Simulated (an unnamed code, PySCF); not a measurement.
# C4H8Ge: results and run times by method

C4H8Ge (SMILES CCC#[C][GeH3]) has 13 atoms, and is taken here as neutral and with spin multiplicity 1. A run at the CCSD(T)/def2-SVP level (128 basis functions) needed 23 s in the unnamed code, on 2 threads of an Intel Xeon Platinum 8375C (Ice Lake).

Neighbour distances: Ge–C 1.89 Å, C–C 1.21 to 1.53 Å, Ge–H 1.49 Å, C–H 1.09 Å. TDDFT calculations with polarisability and fields on a grid, run with PySCF 2.14.0 (with in-house routines). Settings: density fitting. Hardware for each run: 1 thread of an Arm Neoverse V1.

| Method | Basis | Lowest singlet excitation (eV) | HOMO–LUMO gap (eV) | Notes |
| --- | --- | --- | --- | --- |
| BP86 | ANO-RCC-VDZP (123 functions) | 5.91 | 5.88 | 1 singlet |
| PBE0 | def2-SVPD (182 functions) | 6.17 | 7.93 | 6 singlets and 2 triplets |

Another geometry was used too. Neighbour distances: Ge–C 1.90 Å, C–C 1.23 to 1.54 Å, Ge–H 1.55 Å, C–H 1.11 Å. Single points, run with the unnamed code. Each run used 2 threads of an Intel Xeon Platinum 8375C (Ice Lake).

| Method | Basis | Energy (hartree) | Correlation energy (hartree) | Wall time | Notes |
| --- | --- | --- | --- | --- | --- |
| MP2 | def2-TZVPP (284 functions) | −2232.40962 | −0.91421 | 12 s | 13 frozen orbitals |
| CCSD(T) | def2-SVP (128 functions) | −2231.90898 | −0.84807 | 23 s | 13 frozen orbitals |

No ratio is drawn from the two times, since the runs differ in settings.

Neighbour distances: Ge–C 1.89 Å, C–C 1.21 to 1.53 Å, Ge–H 1.49 Å, C–H 1.09 Å. Single point, computed with the unnamed code. Settings: def2-SVP (128 functions); no search from other starts. r²SCAN-D4 took 2.1 s on 2 threads of an Intel Xeon at 2.7 GHz. Result: energy −2233.69068 hartree.

The CCSD(T)/def2-SVP run was launched with `dft run input.yaml --threads 2 --pin off --max-ram 5220MiB --events-out events.jsonl --progress --plain --runs-dir runs`.

Times are wall-clock times, each measured once on a host shared with other jobs, which makes it rough. The times of the unnamed code are those of a development build of December 2026. Unless noted, its times include a search for a lower state from other starts. Results belong to these settings; their convergence is not shown here.
